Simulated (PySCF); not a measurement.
# Timings for C3H6AlSe: ωB97X and PBE0

C3H6AlSe has 11 atoms, and is taken here with a charge of +1 and with spin multiplicity 1. An NMR calculation at the PBE0/pcSseg-1 level (146 basis functions) took 21 s in PySCF, on 1 thread of an Arm Neoverse N1.

Neighbour distances: Al–Se 2.79 Å, C–Se 1.89 to 1.95 Å, C–C 1.35 Å, C–H 1.09 to 1.10 Å. NMR calculation, run with PySCF 2.14.0 (with in-house routines). Settings: pcSseg-1 (146 functions); density fitting. PBE0 took 21 s on 1 thread of an Arm Neoverse N1. Result: mean C shielding 80.8 ppm, mean H shielding 26.65 ppm, HOMO–LUMO gap 4.90 eV.

The geometry is the same as above. Single point, run with PySCF 2.14.0 (with in-house routines). Settings: def2-TZVP (214 functions); density fitting. ωB97X-D3(BJ) took 24 s on 1 thread of an Arm Neoverse N1. Result: energy −2761.71134 hartree, HOMO–LUMO gap 8.92 eV.

Each time is the wall time of a single run on a shared host, where other jobs can slow it. The results hold for the settings shown, and need not be converged.
